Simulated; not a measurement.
# The cost of calculations on InSiNH5

InSiNH5 (SMILES N[SiH2][InH]) has 8 atoms, and is taken here as neutral and with spin multiplicity 2. A run at the CCSD(T)/def2-SVP level (83 basis functions) needed 12 s, on 2 threads of an Intel Xeon at 2.7 GHz. Every run below took under a minute.

Neighbour distances include: In–Si 2.64 Å, Si–N 1.74 Å, In–H 1.78 Å, Si–H 1.50 to 1.51 Å. Single points, computed with an electronic-structure code. Settings: unrestricted; core potential. Each one ran with 2 threads of an Intel Xeon at 2.7 GHz.

| Method | Basis | Energy (hartree) | Correlation energy (hartree) | Dipole (D) | Wall time | Notes |
| --- | --- | --- | --- | --- | --- | --- |
| PBE0 | def2-TZVPD (181 functions) | −537.21417 | – | 1.11 | 9.9 s | also forces |
| MP2 | def2-TZVPP (193 functions) | −536.14468 | −0.61066 | – | 14 s | 10 frozen orbitals |
| CCSD(T) | def2-SVP (83 functions) | −535.75094 | −0.39729 | – | 12 s | 10 frozen orbitals |

No ratio to PBE0/def2-TZVPD is drawn for MP2/def2-TZVPP or CCSD(T)/def2-SVP, since the runs differ in settings.

The CCSD(T)/def2-SVP run was launched with `dft run input.yaml --threads 2 --pin off --max-ram 4350MiB --events-out events.jsonl --progress --plain --runs-dir runs`.

Each time is the wall time of a single run on a host shared with other jobs, which makes it rough. The program was a development build of December 2026, and later builds may differ in speed. Unless noted, its times include a search for a lower state from other starts. Results belong to these settings; their convergence is not shown here.
